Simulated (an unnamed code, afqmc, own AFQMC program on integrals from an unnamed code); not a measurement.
The cost of calculations on ScNH2

ScNH2 has 4 atoms, and is taken here as neutral and with spin multiplicity 1. A run at the CCSDT(Q)/def2-TZVP level (88 basis functions) took 51 s in the unnamed code, on one NVIDIA H100 GPU and 1 thread of an AMD EPYC 7R13 (Zen 3).

Neighbour distances: Sc–N 1.91 Å, N–H 1.01 Å. The geometry need not be a minimum. Single points, computed with the unnamed code.

Method    Basis                       Energy (hartree)  Correlation energy (hartree)  Wall time  Hardware                                           Notes
PBE       def2-TZVP (88 functions)    −816.35879        –                             44 s       1 thread, AMD EPYC 7R13 (Zen 3)                    unrestricted
r²SCAN    def2-TZVP (88 functions)    −816.57789        –                             2.3 min    1 thread, AMD EPYC 7R13 (Zen 3)                    unrestricted
HF        def2-TZVP (88 functions)    −815.38219        –                             13 s       1 × NVIDIA H100 + 1 thread, AMD EPYC 7R13 (Zen 3)  unrestricted
B3LYP     def2-TZVP (88 functions)    −816.66821        –                             20 s       1 thread, AMD EPYC 7R13 (Zen 3)                    unrestricted
PBE0      def2-TZVP (88 functions)    −816.38897        –                             23 s       1 thread, AMD EPYC 7R13 (Zen 3)                    unrestricted
ωB97M-V   def2-TZVP (88 functions)    −816.57694        –                             71 s       1 thread, AMD EPYC 7R13 (Zen 3)                    unrestricted
B2PLYP    def2-TZVP (88 functions)    −816.36709        –                             39 s       1 thread, AMD EPYC 7R13 (Zen 3)                    10 frozen orbitals; unrestricted
CCSD(T)   def2-TZVPP (123 functions)  −815.69385        −0.31139                      9.0 s      1 × NVIDIA H100 + 1 thread, AMD EPYC 7R13 (Zen 3)  10 frozen orbitals
CCSD(T)   def2-QZVPP (210 functions)  −815.72601        −0.32703                      16 s       1 × NVIDIA H100 + 1 thread, AMD EPYC 7R13 (Zen 3)  10 frozen orbitals
CCSDT(Q)  def2-TZVP (88 functions)    −815.68234        −0.30013                      51 s       1 × NVIDIA H100 + 1 thread, AMD EPYC 7R13 (Zen 3)  10 frozen orbitals; unrestricted

No ratio to PBE/def2-TZVP is drawn for the higher levels, because of different hardware or settings or searches for a lower state. ⟨S²⟩ of the unrestricted determinant reaches 0.69, against 0.00 for a pure spin state. The T1 diagnostic reaches 0.098, so coupled cluster is less dependable here than usual.

The geometry is the same as above. Single points, run with afqmc (an in-house AFQMC program). Settings: unrestricted; 10 correlated electrons; integrals made beforehand.

Method    Basis                     Energy (hartree)  Hardware                                            Notes
AFQMC/HF  def2-SVP (55 functions)   −815.47273        1 thread, Intel Xeon 6975P-C (Granite Rapids)       phaseless, with the HF trial state; statistical error 2.55 millihartree
AFQMC/HF  def2-TZVP (88 functions)  −815.68442        1 × NVIDIA H100 + 2 threads, AMD EPYC 7R13 (Zen 3)  phaseless, with the HF trial state; statistical error 1.10 millihartree

The CCSDT(Q)/def2-TZVP run was launched with:
    dft run in.yaml --threads 1 --pin off --events-out ev --progress --plain --max-ram 24576MiB --backend cuda --devices 0, --max-vram 18GiB

Each time is the wall time of a single run on a shared host, where other jobs can slow it. Other jobs may have used the GPU too. The unnamed code was a development build of December 2026, and later builds may differ in speed. Unless noted, its times include a search for a lower state from other starts. Results belong to these settings; their convergence is not shown here.
